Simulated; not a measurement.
# Timings for BSi2H3F: HF and r²SCAN

BSi2H3F has 7 atoms, and is taken here with a charge of −1 and with spin multiplicity 1. A run at the r²SCAN-D4/def2-SVPD level (115 basis functions) needed 1.6 s, on 2 threads of an Intel Xeon 6975P-C (Granite Rapids).

Neighbour distances include: Si–Si 1.97 Å, Si–F 1.97 Å, B–Si 1.89 Å, F–H 0.97 Å. Single points, run with an electronic-structure code. Hardware for each run: 2 threads of an Intel Xeon 6975P-C (Granite Rapids).
- r²SCAN-D4 (def2-SVPD, 115 functions; no search from other starts): 1.6 s; energy −704.98406 hartree, HOMO–LUMO gap 1.15 eV
- HF (STO-3G, 31 functions): 0.12 s; energy −694.92096 hartree

No ratio is drawn from the two times, since the runs differ in settings. The highest filled level lies above zero in at least one run, where the extra charge is then held only by the finite basis.

The r²SCAN-D4/def2-SVPD run was launched with `dft run input.yaml --threads 2 --pin off --max-ram 4350MiB --events-out events.jsonl --progress --plain --runs-dir runs`.

Times are wall-clock times, each measured once on a host shared with other jobs, which makes it rough. The program was a development build of December 2026, and later builds may differ in speed. Unless noted, its times include a search for a lower state from other starts. The results hold for the settings shown, and need not be converged.
